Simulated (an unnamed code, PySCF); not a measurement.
# Timings for C2H9FSi4: r²SCAN, CCSD(T) and more

C2H9FSi4 (SMILES F[SiH]1C([SiH3])=C[SiH]1[SiH3]) has 16 atoms, and is taken here as neutral and with spin multiplicity 1. A run at the CCSD(T)/def2-SVP level (159 basis functions) needed 43 s in the unnamed code, on 2 threads of an Intel Xeon at 2.7 GHz.

Neighbour distances include: Si–Si 2.35 to 2.36 Å, Si–F 1.64 Å, Si–C 1.88 to 1.91 Å, C–C 1.37 Å. Single points, run with the unnamed code. Hardware for each run: 2 threads of an Intel Xeon at 2.7 GHz.

| Method | Basis | Energy (hartree) | Correlation energy (hartree) | Wall time | Notes |
| --- | --- | --- | --- | --- | --- |
| MP2 | def2-TZVPP (387 functions) | −1337.33794 | −1.04803 | 23 s | 23 frozen orbitals |
| CCSD(T) | def2-SVP (159 functions) | −1336.60557 | −0.94524 | 43 s | 23 frozen orbitals |

No cost ratio is given, since the runs differ in settings.

Another geometry was used too. Neighbour distances include: Si–Si 2.31 to 2.34 Å, Si–F 1.63 Å, Si–C 1.88 to 1.91 Å, C–C 1.35 Å. NMR calculation with field gradients, computed with PySCF 2.14.0 (with in-house routines). Settings: pcSseg-1 (192 functions); density fitting; PBE0. Result: mean C shielding −3.3 ppm, mean H shielding 26.86 ppm, HOMO–LUMO gap 6.29 eV.

Another geometry was used too. Neighbour distances include: Si–Si 2.32 to 2.34 Å, Si–F 1.63 Å, Si–C 1.88 to 1.91 Å, C–C 1.35 Å. Single point, run with the unnamed code. Settings: def2-SVP (159 functions); no search from other starts. r²SCAN-D4 took 4.2 s on 2 threads of an Intel Xeon at 2.7 GHz. Result: energy −1338.75217 hartree.

The CCSD(T)/def2-SVP run was launched with `dft run input.yaml --threads 2 --pin off --max-ram 5220MiB --events-out events.jsonl --progress --plain --runs-dir runs`.

Times are wall-clock times, each measured once on a shared host, where other jobs can slow it. The unnamed code was a development build of December 2026, and later builds may differ in speed. Unless noted, its times include a search for a lower state from other starts. The results hold for the settings shown, and need not be converged.
